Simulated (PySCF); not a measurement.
The cost of calculations on C4H10AlClF

C4H10AlClF (SMILES C[CH2][Al-]([F])([Cl])[CH2]C) has 17 atoms, and is taken here with a charge of −1 and with spin multiplicity 1. A run at the B3LYP/ma-def2-SVP level (184 basis functions) finished in 10 s in PySCF, on 1 thread of an Arm Neoverse V1. Every run below took under a minute.

Neighbour distances include: Al–Cl 2.24 Å, Al–F 1.74 Å, Al–C 2.00 Å, C–C 1.53 Å. Single points, run with PySCF 2.14.0 (with in-house routines). Settings: ma-def2-SVP (184 functions); density fitting. Hardware for each run: 1 thread of an Arm Neoverse V1.

Method        Energy (hartree)  HOMO–LUMO gap (eV)  Wall time
B3LYP         −960.80000        4.96                10 s
ωB97X-D3(BJ)  −960.90489        8.64                13 s

Each time is the wall time of a single run on a shared host, where other jobs can slow it. The results hold for the settings shown, and need not be converged.
